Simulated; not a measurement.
BSiH7O at 2 levels of theory: results, times and hardware

BSiH7O has 10 atoms, and is taken here as neutral and with spin multiplicity 1. A geometry optimisation at the PBE0-D4/def2-SVP level (81 basis functions) took 26 s, on 2 threads of an Arm Neoverse V1.

Neighbour distances at the start: Si–O 1.68 Å, Si–H 1.49 to 1.50 Å, O–H 0.98 Å, B–H 1.20 to 1.21 Å. No bond of normal length joins BH3 and SiH4O, which come within 1.86 Å. Geometry optimisation, run with an electronic-structure code. Settings: def2-SVP (81 functions). PBE0-D4 took 26 s on 2 threads of an Arm Neoverse V1. Result: energy −393.35692 hartree, dipole 4.26 D.

Neighbour distances at the start: Si–O 1.68 Å, Si–H 1.50 Å, O–H 0.99 Å, B–H 1.20 to 1.21 Å. No bond of normal length joins BH3 and SiH4O, which come within 1.86 Å. Geometry optimisation, run with an electronic-structure code. Settings: 6-31G* (63 functions). LDA took 25 s on 1 thread of an Arm Neoverse V2. Result: energy −391.68394 hartree, dipole 3.85 D.

The PBE0-D4/def2-SVP run was launched with:
    dft run input.yaml --threads 2 --pin off --max-ram 3072MiB --backend cpu --events-out ev --progress --plain --runs-dir out

Times are wall-clock times, each measured once on a shared host, where other jobs can slow it. The times of the program are those of a development build of December 2026. Unless noted, its times include a search for a lower state from other starts. Results belong to these settings; their convergence is not shown here.
